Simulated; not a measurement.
# C5H8SSe: results and run times by method

C5H8SSe (SMILES CSC1CC=C[Se]1) has 15 atoms, and is taken here as neutral and with spin multiplicity 1. A run at the r²SCAN-D4/def2-SVP level (160 basis functions) finished in 2.9 s, on 4 threads of an Arm Neoverse V1.

Neighbour distances: C–Se 1.89 to 1.99 Å, C–S 1.82 to 1.83 Å, C–C 1.32 to 1.53 Å, C–H 1.08 to 1.10 Å. Single points, run with an electronic-structure code. Each run used 4 threads of an Arm Neoverse V1.
- r²SCAN-D4 (def2-SVP, 160 functions; no search from other starts): 2.9 s; energy −2994.35245 hartree
- HF (STO-3G, 60 functions): 0.34 s; energy −2958.40733 hartree

No cost ratio is given, since the runs differ in settings.

The r²SCAN-D4/def2-SVP run was launched with `dft run input.yaml --threads 4 --pin off --max-ram 7830MiB --events-out events.jsonl --progress --plain --runs-dir runs`.

Times are wall-clock times, each measured once on a host shared with other jobs, which makes it rough. The program was a development build of December 2026, and later builds may differ in speed. Unless noted, its times include a search for a lower state from other starts. The results hold for the settings shown, and need not be converged.
